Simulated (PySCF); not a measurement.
# The cost of calculations on C3H13GeNSi

C3H13GeNSi (SMILES CCC[N]([SiH3])[GeH3]) has 19 atoms, and is taken here as neutral and with spin multiplicity 1. An NMR calculation at the B3LYP/pcSseg-1 level (198 basis functions) took 28 s in PySCF, on 1 thread of an Arm Neoverse V1.

Neighbour distances include: Ge–N 1.85 Å, Si–N 1.74 Å, C–N 1.46 Å, C–C 1.52 to 1.53 Å. NMR calculations, run with PySCF 2.14.0 (with in-house routines). Settings: pcSseg-1 (198 functions); density fitting. Each one ran with 1 thread of an Arm Neoverse V1.
- B3LYP: 28 s; mean C shielding 145.8 ppm, mean H shielding 28.37 ppm, HOMO–LUMO gap 6.70 eV
- PBE0 (also field gradients): 32 s; mean C shielding 152.2 ppm, mean H shielding 28.24 ppm, HOMO–LUMO gap 7.10 eV

No ratio is drawn from the two times, since the runs differ in settings.

Each time is the wall time of a single run on a shared host, where other jobs can slow it. Results belong to these settings; their convergence is not shown here.
